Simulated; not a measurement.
# B4P4 at 3 levels of theory: results, times and hardware

B4P4 has 8 atoms, and is taken here with a charge of −1 and with spin multiplicity 2. A run at the PBE0-D4/def2-TZVPD level (320 basis functions) took 9.0 s, on 4 threads of an AMD EPYC 9R45 (Zen 5). Every run below took under a minute.

Neighbour distances: B–P 1.81 Å, B–B 2.00 Å. Single points, run with an electronic-structure code. Settings: def2-TZVPD (320 functions); unrestricted; no search from other starts. Each one ran with 4 threads of an AMD EPYC 9R45 (Zen 5).

| Method | Energy (hartree) | Wall time | Notes |
| --- | --- | --- | --- |
| PBE-D4 | −1464.21847 | 4.0 s | started from an earlier run |
| PBE0-D4 | −1464.33076 | 9.0 s |  |
| r²SCANh-D4 | −1464.79963 | 13 s | started from an earlier run |

No ratio to PBE-D4 is drawn for PBE0-D4 or r²SCANh-D4, because of different settings or a start from an earlier run.

The PBE0-D4 run was launched with `dft run in.yaml --threads 4 --pin off --events-out ev --progress --plain --max-ram 4787MiB`.

Each time is the wall time of a single run on a host shared with other jobs, which makes it rough. The times of the program are those of a development build of December 2026. Results belong to these settings; their convergence is not shown here.
